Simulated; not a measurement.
# How long does CCSD(T) take for C4H6N2OS?

C4H6N2OS (SMILES COc1cn(S)cn1) has 14 atoms, and is taken here as neutral and with spin multiplicity 1. A run at the CCSD(T)/def2-SVP level (146 basis functions) finished in 61 s, on 2 threads of an Arm Neoverse V2.

Neighbour distances include: N–S 1.72 Å, C–O 1.34 to 1.42 Å, C–N 1.31 to 1.40 Å, C–C 1.38 Å. Single points, computed with an electronic-structure code. Each one ran with 2 threads of an Arm Neoverse V2.
- PBE0 (def2-SVPD, 218 functions; also forces): 12 s; energy −738.04535 hartree, HOMO–LUMO gap 5.40 eV, dipole 1.76 D
- MP2 (def2-TZVPP, 343 functions; 12 frozen orbitals): 16 s; energy −737.80301 hartree, correlation energy −1.45328 hartree
- CCSD(T) (def2-SVP, 146 functions; 12 frozen orbitals): 61 s; energy −737.08550 hartree, correlation energy −1.26193 hartree

No ratio to PBE0/def2-SVPD is drawn for MP2/def2-TZVPP or CCSD(T)/def2-SVP, since the runs differ in settings.

Another geometry was used too. Neighbour distances include: N–S 1.70 Å, C–O 1.34 to 1.42 Å, C–N 1.30 to 1.38 Å, C–C 1.37 Å. Single point, run with an electronic-structure code. Settings: def2-SVP (146 functions); no search from other starts. r²SCAN-D4 took 3.3 s on 2 threads of an Arm Neoverse V2. Result: energy −738.32541 hartree, HOMO–LUMO gap 4.03 eV.

The CCSD(T)/def2-SVP run was launched with `dft run input.yaml --threads 2 --pin off --max-ram 5220MiB --events-out events.jsonl --progress --plain --runs-dir runs`.

Each time is the wall time of a single run on a host shared with other jobs, which makes it rough. The program was a development build of December 2026, and later builds may differ in speed. Unless noted, its times include a search for a lower state from other starts. Results belong to these settings; their convergence is not shown here.
